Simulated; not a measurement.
# C4H6F8O3Ru at 2 levels of theory: results, times and hardware

C4H6F8O3Ru has 22 atoms, and is taken here as neutral and with spin multiplicity 3, which need not be its ground state. A run at the r²SCAN-D4/def2-SVP level (271 basis functions) took 5.1 s, on 8 threads of an Intel Xeon 6975P-C (Granite Rapids). Every run below took under a minute.

Neighbour distances include: Ru–F 2.03 Å, Ru–O 2.26 to 2.62 Å, Ru–C 2.05 to 2.16 Å, C–F 1.33 to 1.35 Å. Single points, run with an electronic-structure code. Settings: unrestricted. Each one ran with 8 threads of an Intel Xeon 6975P-C (Granite Rapids).
- r²SCAN-D4 (def2-SVP, 271 functions; no search from other starts; core potential): 5.1 s; energy −1273.93138 hartree
- HF (STO-3G, 108 functions): 14 s; energy −5556.54447 hartree

No cost ratio is given, since the runs differ in settings. ⟨S²⟩ of the unrestricted determinant reaches 2.54, against 2.00 for a pure spin state.

The r²SCAN-D4/def2-SVP run was launched with `dft run input.yaml --threads 8 --pin off --max-ram 27840MiB --events-out events.jsonl --progress --plain --runs-dir runs`.

Times are wall-clock times, each measured once on a host shared with other jobs, which makes it rough. The times of the program are those of a development build of December 2026. Unless noted, its times include a search for a lower state from other starts. Results belong to these settings; their convergence is not shown here.
